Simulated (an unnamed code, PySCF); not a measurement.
# The cost of calculations on PNH5

PNH5 has 7 atoms, and is taken here as neutral and with spin multiplicity 2. A run at the MP2/def2-QZVPP level (277 basis functions) finished in 2.3 min in PySCF, on 1 thread of an Intel Xeon at 2.3 GHz.

Neighbour distances: P–H 1.42 Å, N–H 1.01 Å. No bond of normal length joins PH2 and NH3, which come within 2.95 Å. Single point, computed with PySCF 2.14.0. Settings: def2-QZVPP (277 functions); unrestricted; density fitting. MP2 (6 frozen orbitals) took 2.3 min on 1 thread of an Intel Xeon at 2.3 GHz. Result: energy −398.51622 hartree, correlation energy −0.40251 hartree.

Neighbour distances at the start: P–H 1.45 Å, N–H 1.02 to 1.03 Å. No bond of normal length joins NH3 and PH2, which come within 2.68 Å. Geometry optimisation, run with the unnamed code. Settings: def2-SVPD (84 functions); unrestricted; PBE. Result: energy −398.68392 hartree, dipole 0.90 D.

The MP2/def2-QZVPP run was launched with `python input.py`.

Each time is the wall time of a single run on a host shared with other jobs, which makes it rough. The unnamed code was a development build of December 2026. Results belong to these settings; their convergence is not shown here.
